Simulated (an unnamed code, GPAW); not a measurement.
Mo6 at 2 levels of theory: results, times and hardware

The system is a slab of composition Mo6. A run at the r²SCAN level (6 atoms, 9×9×1 k mesh) finished in 9.0 min in GPAW, on 1 thread of an Arm Neoverse V2.

Cell: 6 atoms, edges of 2.850, 2.850 and 25.075 Å, angles of 90°. Single points with forces, computed with GPAW 26.7.0. Settings: plane waves to 450 eV with PAW; a 9×9×1 k mesh; no spin polarisation. Each run used 1 thread of an Arm Neoverse V2.

Method  Gap (eV)  Largest force (eV/Å)  Wall time
PBE     none      0.527                 2.9 min
r²SCAN  none      0.531                 9.0 min

With matching settings and hardware, r²SCAN took about 3.1 times as long as PBE. The forces show that the atoms are well away from equilibrium.

Another structure of this composition, at the start: 6 atoms, edges of 2.728, 2.728 and 26.139 Å, angles of 90°, 90° and 109.5°. Relaxation of the atoms, computed with the unnamed code. Settings: plane waves to 500 eV with PAW; a 13×13×1 k mesh; no spin polarisation. r²SCAN result: no gap.

The r²SCAN (GPAW) run was launched with:
    OMP_NUM_THREADS=1 python run.py

Times are wall-clock times, each measured once on a host shared with other jobs, which makes it rough. Results belong to these settings; their convergence is not shown here.
